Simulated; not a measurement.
# Timings for ZnGaNH4: r²SCAN, CCSD(T) and more

ZnGaNH4 has 7 atoms, and is taken here as neutral and with spin multiplicity 1. A run at the CCSD(T)/def2-TZVP level (151 basis functions) took 52 s, on 2 threads of an Intel Xeon Platinum 8259CL (Cascade Lake).

Neighbour distances: Zn–Ga 2.60 Å, Ga–N 1.85 Å, Ga–H 1.58 Å, N–H 1.01 Å. Single points, run with an electronic-structure code. Each one ran with 2 threads of an Intel Xeon Platinum 8259CL (Cascade Lake).

| Method | Basis | Energy (hartree) | Correlation energy (hartree) | HOMO–LUMO gap (eV) | Dipole (D) | Wall time | Notes |
| --- | --- | --- | --- | --- | --- | --- | --- |
| PBE0 | def2-TZVPD (178 functions) | −3760.86274 | – | 4.75 | 2.39 | 7.2 s | also forces |
| CCSD(T) | def2-TZVP (151 functions) | −3758.92850 | −1.08635 | – | – | 52 s | 15 frozen orbitals |

No ratio is drawn from the two times, since the runs differ in settings.

Another geometry was used too. Neighbour distances: Zn–Ga 2.48 Å, Ga–N 1.81 Å, Ga–H 1.55 Å, N–H 1.01 Å. Single point, run with an electronic-structure code. Settings: def2-SVP (97 functions); no search from other starts. r²SCAN-D4 took 2.1 s on 2 threads of an Intel Xeon Platinum 8259CL (Cascade Lake). Result: energy −3760.79312 hartree, HOMO–LUMO gap 3.10 eV.

The CCSD(T)/def2-TZVP run was launched with `dft run input.yaml --threads 2 --pin off --max-ram 4350MiB --events-out events.jsonl --progress --plain --runs-dir runs`.

Times are wall-clock times, each measured once on a shared host, where other jobs can slow it. The program was a development build of December 2026, and later builds may differ in speed. Unless noted, its times include a search for a lower state from other starts. The results hold for the settings shown, and need not be converged.
